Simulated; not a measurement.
# What PBE and CCSDT(Q) cost for CClSi

CClSi has 3 atoms, and is taken here with a charge of +1 and with spin multiplicity 3, which need not be its ground state. A run at the CCSDT(Q)/cc-pVTZ level (98 basis functions) needed 86 s, on one NVIDIA H100 GPU and 2 threads of an AMD EPYC 7R13 (Zen 3).

Neighbour distances: Si–Cl 2.08 Å, Si–C 1.86 Å. Single points, computed with an electronic-structure code.

| Method | Basis | Energy (hartree) | Correlation energy (hartree) | Wall time | Hardware | Notes |
| --- | --- | --- | --- | --- | --- | --- |
| PBE | cc-pVTZ (98 functions) | −786.94715 | – | 2.7 s | 1 × NVIDIA H100 + 2 threads, AMD EPYC 7R13 (Zen 3) | unrestricted |
| B97M-V | cc-pVTZ (98 functions) | −787.13670 | – | 11 s | 1 × NVIDIA H100 + 2 threads, AMD EPYC 7R13 (Zen 3) | unrestricted |
| r²SCAN | cc-pVTZ (98 functions) | −787.24798 | – | 2.9 s | 1 × NVIDIA H100 + 2 threads, AMD EPYC 7R13 (Zen 3) | unrestricted; also forces |
| HF | cc-pVTZ (98 functions) | −785.90858 | – | 8.5 s | 1 thread, AMD EPYC 7R13 (Zen 3) | unrestricted |
| B3LYP | cc-pVTZ (98 functions) | −787.35811 | – | 4.8 s | 1 × NVIDIA H100 + 2 threads, AMD EPYC 7R13 (Zen 3) | unrestricted |
| PBE0 | cc-pVTZ (98 functions) | −787.00078 | – | 2.2 s | 1 × NVIDIA H100 + 2 threads, AMD EPYC 7R13 (Zen 3) | unrestricted; also forces |
| ωB97M-V | cc-pVTZ (98 functions) | −787.27232 | – | 14 s | 1 × NVIDIA H100 + 2 threads, AMD EPYC 7R13 (Zen 3) | unrestricted; also forces |
| B2PLYP | cc-pVTZ (98 functions) | −787.04063 | – | 11 s | 1 × NVIDIA H100 + 2 threads, AMD EPYC 7R13 (Zen 3) | 11 frozen orbitals; unrestricted |
| RPA@PBE | cc-pVTZ (98 functions) | −786.50620 | −0.67562 | 4.8 s | 1 × NVIDIA H100 + 2 threads, AMD EPYC 7R13 (Zen 3) | 11 frozen orbitals; unrestricted |
| SC-NEVPT2(4,7) | STO-3G (23 functions) | −777.29253 | – | 0.75 s | 1 thread, Intel Xeon 6975P-C (Granite Rapids) | frozen core; restricted open-shell; also forces |
| BCCD | cc-pVDZ (50 functions) | −786.16072 | −0.31988 | 2.6 s | 1 thread, Intel Xeon 6975P-C (Granite Rapids) | 11 frozen orbitals; restricted open-shell |
| CCSDT(Q) | cc-pVTZ (98 functions) | −786.31273 | −0.43301 | 86 s | 1 × NVIDIA H100 + 2 threads, AMD EPYC 7R13 (Zen 3) | 11 frozen orbitals; restricted open-shell |

No ratio to PBE/cc-pVTZ is drawn for the higher levels, because of different hardware or settings or searches for a lower state. ⟨S²⟩ of the unrestricted determinant reaches 2.80, against 2.00 for a pure spin state. The T1 diagnostic reaches 0.068, so coupled cluster is less dependable here than usual.

The CCSDT(Q)/cc-pVTZ run was launched with `dft run in.yaml --threads 2 --pin off --events-out ev --progress --plain --max-ram 16896MiB --backend cuda --devices 0, --max-vram 18GiB`.

Each time is the wall time of a single run on a host shared with other jobs, which makes it rough. Other jobs may have used the GPU too. The times of the program are those of a development build of December 2026. Unless noted, its times include a search for a lower state from other starts. Results belong to these settings; their convergence is not shown here.
